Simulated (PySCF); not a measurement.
# C2H7F2NSi: results and run times by method

C2H7F2NSi (SMILES N[SiH](CF)CF) has 13 atoms, and is taken here as neutral and with spin multiplicity 1. An NMR calculation at the B3LYP/pcSseg-1 level (144 basis functions) finished in 21 s in PySCF, on 1 thread of an Intel Xeon Platinum 8259CL (Cascade Lake). Every run below took under a minute.

Neighbour distances include: Si–N 1.73 Å, Si–C 1.89 to 1.90 Å, C–F 1.39 Å, Si–H 1.50 Å. NMR calculations, computed with PySCF 2.14.0 (with in-house routines). Settings: pcSseg-1 (144 functions); density fitting. Each run used 1 thread of an Intel Xeon Platinum 8259CL (Cascade Lake).
- B97-D: 30 s; mean C shielding 101.3 ppm, mean H shielding 27.99 ppm, HOMO–LUMO gap 5.86 eV
- PBE: 31 s; mean C shielding 100.4 ppm, mean H shielding 27.71 ppm, HOMO–LUMO gap 5.67 eV
- B3LYP: 21 s; mean C shielding 101.0 ppm, mean H shielding 27.99 ppm, HOMO–LUMO gap 7.60 eV
- PBE0: 21 s; mean C shielding 108.0 ppm, mean H shielding 27.86 ppm, HOMO–LUMO gap 8.11 eV
- WP04: 18 s; mean C shielding 93.8 ppm, mean H shielding 28.35 ppm, HOMO–LUMO gap 7.44 eV

With matching settings and hardware, WP04 took about 0.59 times as long as PBE. A ratio under one can come from fewer iterations or a quieter host. No ratio to PBE is drawn for B3LYP or PBE0, because of possibly different loads on the hosts.

Each time is the wall time of a single run on a host shared with other jobs, which makes it rough. The results hold for the settings shown, and need not be converged.
